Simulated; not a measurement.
# C5H8O2S at 8 levels of theory: results, times and hardware

C5H8O2S has 16 atoms, and is taken here with a charge of +1 and with spin multiplicity 2. A run at the CCSD(T)/def2-TZVPP level (371 basis functions) needed 5.1 min, on one NVIDIA H100 GPU and 2 threads of an AMD EPYC 7R13 (Zen 3). Every run below took under ten minutes.

Neighbour distances: S–O 1.44 Å, C–S 1.80 Å, C–C 1.33 to 1.50 Å, C–H 1.08 to 1.09 Å. Single points, run with an electronic-structure code. Settings: unrestricted. Each run used one NVIDIA H100 GPU and 2 threads of an AMD EPYC 7R13 (Zen 3).

| Method | Basis | Energy (hartree) | Correlation energy (hartree) | Wall time | Notes |
| --- | --- | --- | --- | --- | --- |
| PBE-D4 | def2-TZVPP (371 functions) | −743.20210 | – | 29 s |  |
| r²SCAN-D4 | def2-TZVPP (371 functions) | −743.55994 | – | 25 s |  |
| B3LYP-D4 | def2-TZVPP (371 functions) | −743.79551 | – | 29 s |  |
| PBE0-D4 | def2-TZVPP (371 functions) | −743.24077 | – | 20 s |  |
| ωB97M-V | def2-TZVPP (371 functions) | −743.59991 | – | 20 s |  |
| B2PLYP | def2-TZVPP (371 functions) | −743.34878 | – | 10 s | 12 frozen orbitals |
| MP2 | def2-QZVPP (709 functions) | −742.60595 | −1.53481 | 37 s | 12 frozen orbitals |
| CCSD(T) | def2-TZVPP (371 functions) | −742.58294 | −1.54104 | 5.1 min | 12 frozen orbitals |

No ratio to PBE-D4/def2-TZVPP is drawn for the higher levels, because of different settings or searches for a lower state.

The CCSD(T)/def2-TZVPP run was launched with `dft run in.yaml --threads 2 --pin off --events-out ev --progress --plain --max-ram 20480MiB --backend cuda --devices 0, --max-vram 18GiB`.

Each time is the wall time of a single run on a host shared with other jobs, which makes it rough. Other jobs may have used the GPU too. The times of the program are those of a development build of December 2026. Unless noted, its times include a search for a lower state from other starts. Results belong to these settings; their convergence is not shown here.
